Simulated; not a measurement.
# How long does r²SCAN take for CH10GeSSi2?

CH10GeSSi2 (SMILES CS[SiH]([SiH3])[GeH3]) has 15 atoms, and is taken here as neutral and with spin multiplicity 1. A run at the r²SCAN-D4/def2-SVP level (150 basis functions) finished in 3.9 s, on 4 threads of an Arm Neoverse N1. Every run below took under ten seconds.

Neighbour distances include: Ge–Si 2.36 Å, Si–S 2.16 Å, Si–Si 2.33 Å, C–S 1.82 Å. Single points, run with an electronic-structure code. Each one ran with 4 threads of an Arm Neoverse N1.
- r²SCAN-D4 (def2-SVP, 150 functions; no search from other starts): 3.9 s; energy −3097.60372 hartree
- HF (STO-3G, 60 functions): 0.42 s; energy −3059.43907 hartree

No cost ratio is given, since the runs differ in settings.

The r²SCAN-D4/def2-SVP run was launched with `dft run input.yaml --threads 4 --pin off --max-ram 7830MiB --events-out events.jsonl --progress --plain --runs-dir runs`.

Times are wall-clock times, each measured once on a host shared with other jobs, which makes it rough. The times of the program are those of a development build of December 2026. Unless noted, its times include a search for a lower state from other starts. The results hold for the settings shown, and need not be converged.
